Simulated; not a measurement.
Ge2N: results and run times by method

Ge2N has 3 atoms, and is taken here as neutral and with spin multiplicity 4, which need not be its ground state. A run at the CCSDT(Q)/cc-pVDZ level (68 basis functions) needed 1.8 min, on 1 thread of an Arm Neoverse V2.

Neighbour distances: Ge–Ge 2.36 Å, Ge–N 1.76 Å. Single points, run with an electronic-structure code. Settings: cc-pVDZ (68 functions). Hardware for each run: 1 thread of an Arm Neoverse V2.

Method          Energy (hartree)  Correlation energy (hartree)  Dipole (D)  Wall time  Notes
LDA             −4201.78526       –                             –           7.0 s      unrestricted
PBE             −4207.86669       –                             –           9.0 s      unrestricted
r²SCAN          −4208.49980       –                             1.89        32 s       unrestricted; also forces
HF              −4205.00791       –                             –           11 s       unrestricted
B3LYP           −4208.63693       –                             –           13 s       unrestricted
PBE0            −4207.95936       –                             2.02        15 s       unrestricted; also forces
ωB97M-V         −4208.29779       –                             2.01        54 s       unrestricted; also forces
B2PLYP          −4207.65956       –                             –           15 s       29 frozen orbitals; unrestricted
RPA@PBE         −4205.41872       −0.48041                      –           14 s       29 frozen orbitals; unrestricted
SC-NEVPT2(5,7)  −4205.25952       –                             –           7.5 s      frozen core; restricted open-shell; no search from other starts
CCSD(T)         −4205.30446       −0.32643                      –           74 s       29 frozen orbitals; restricted open-shell; also forces
CCSDT(Q)        −4205.30908       −0.30116                      –           1.8 min    29 frozen orbitals; unrestricted

No ratio to PBE is drawn for the higher levels, because of different settings or searches for a lower state. ⟨S²⟩ of the unrestricted determinant reaches 4.20, against 3.75 for a pure spin state. The T1 diagnostic reaches 0.076, so coupled cluster is less dependable here than usual.

The CCSDT(Q) run was launched with:
    dft run in.yaml --threads 1 --pin off --events-out ev --progress --plain --max-ram 2393MiB

Each time is the wall time of a single run on a shared host, where other jobs can slow it. The times of the program are those of a development build of December 2026. Unless noted, its times include a search for a lower state from other starts. The results hold for the settings shown, and need not be converged.
